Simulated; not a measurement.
# Timings for MgAlSiH5O: MP2 and CCSD(T)

MgAlSiH5O has 9 atoms, and is taken here as neutral and with spin multiplicity 1. A run at the CCSD(T)/def2-SVP level (93 basis functions) took 4.5 s, on 2 threads of an Arm Neoverse V2. Every run below took under ten seconds.

Neighbour distances include: Al–Si 2.46 Å, Si–O 1.64 Å, Mg–O 1.86 Å, Si–H 1.50 Å. Single points, run with an electronic-structure code. Each one ran with 2 threads of an Arm Neoverse V2.

| Method | Basis | Energy (hartree) | Correlation energy (hartree) | Wall time | Notes |
| --- | --- | --- | --- | --- | --- |
| MP2 | def2-TZVPP (217 functions) | −808.98825 | −0.65040 | 3.9 s | 12 frozen orbitals |
| CCSD(T) | def2-SVP (93 functions) | −808.42727 | −0.44813 | 4.5 s | 12 frozen orbitals |

No ratio is drawn from the two times, since the runs differ in settings.

The CCSD(T)/def2-SVP run was launched with `dft run input.yaml --threads 2 --pin off --max-ram 4350MiB --events-out events.jsonl --progress --plain --runs-dir runs`.

Times are wall-clock times, each measured once on a shared host, where other jobs can slow it. The program was a development build of December 2026, and later builds may differ in speed. Unless noted, its times include a search for a lower state from other starts. The results hold for the settings shown, and need not be converged.
